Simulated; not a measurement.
Si2H4SO2 at 2 levels of theory: results, times and hardware

Si2H4SO2 has 9 atoms, and is taken here with a charge of +1 and with spin multiplicity 2. A run at the PBE0-DH/def2-mTZVP level (126 basis functions) needed 11 s, on 4 threads of an Arm Neoverse V2.

Neighbour distances include: Si–S 2.11 Å, Si–Si 2.37 Å, Si–O 1.67 Å, S–H 1.35 Å. Single point with forces, run with an electronic-structure code. Settings: def2-mTZVP (126 functions); unrestricted. PBE0-DH (17 frozen orbitals) took 11 s on 4 threads of an Arm Neoverse V2. Result: energy −1129.26333 hartree.

Another geometry was used too. Neighbour distances: Si–S 2.63 Å, Si–O 2.09 Å, S–H 1.68 Å. No bond of normal length joins Si2HSO2, H, H and H, which come within 1.84 Å. The geometry need not be a minimum. Single point with forces, run with an electronic-structure code. Settings: 6-31G (65 functions); unrestricted; density fitting. B3LYP5 took 6.0 s on 4 threads of an Arm Neoverse V2. Result: energy −1129.19035 hartree.

The PBE0-DH/def2-mTZVP run was launched with:
    dft run in.yaml --threads 4 --pin off --events-out ev --progress --plain --max-ram 10444MiB

Each time is the wall time of a single run on a host shared with other jobs, which makes it rough. The program was a development build of December 2026, and later builds may differ in speed. Unless noted, its times include a search for a lower state from other starts. The results hold for the settings shown, and need not be converged.
